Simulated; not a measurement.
# InGaSiH4O: results and run times by method

InGaSiH4O has 8 atoms, and is taken here as neutral and with spin multiplicity 1. A run at the CCSD(T)/def2-SVP level (110 basis functions) took 14 s, on 2 threads of an Intel Xeon Platinum 8259CL (Cascade Lake). Every run below took under a minute.

Neighbour distances include: In–Ga 2.84 Å, In–O 2.31 Å, Ga–O 1.99 Å, Si–O 1.67 Å. Single points, run with an electronic-structure code. Settings: core potential. Hardware for each run: 2 threads of an Intel Xeon Platinum 8259CL (Cascade Lake).
- PBE0 (def2-TZVPD, 229 functions; also forces): 12 s; energy −2481.76890 hartree, HOMO–LUMO gap 3.36 eV, dipole 2.04 D
- MP2 (def2-TZVPP, 227 functions; 19 frozen orbitals): 11 s; energy −2479.56969 hartree, correlation energy −0.86156 hartree
- CCSD(T) (def2-SVP, 110 functions; 19 frozen orbitals): 14 s; energy −2478.87314 hartree, correlation energy −0.61770 hartree

No ratio to PBE0/def2-TZVPD is drawn for MP2/def2-TZVPP or CCSD(T)/def2-SVP, since the runs differ in settings.

The CCSD(T)/def2-SVP run was launched with `dft run input.yaml --threads 2 --pin off --max-ram 4350MiB --events-out events.jsonl --progress --plain --runs-dir runs`.

Each time is the wall time of a single run on a host shared with other jobs, which makes it rough. The program was a development build of December 2026, and later builds may differ in speed. Unless noted, its times include a search for a lower state from other starts. The results hold for the settings shown, and need not be converged.
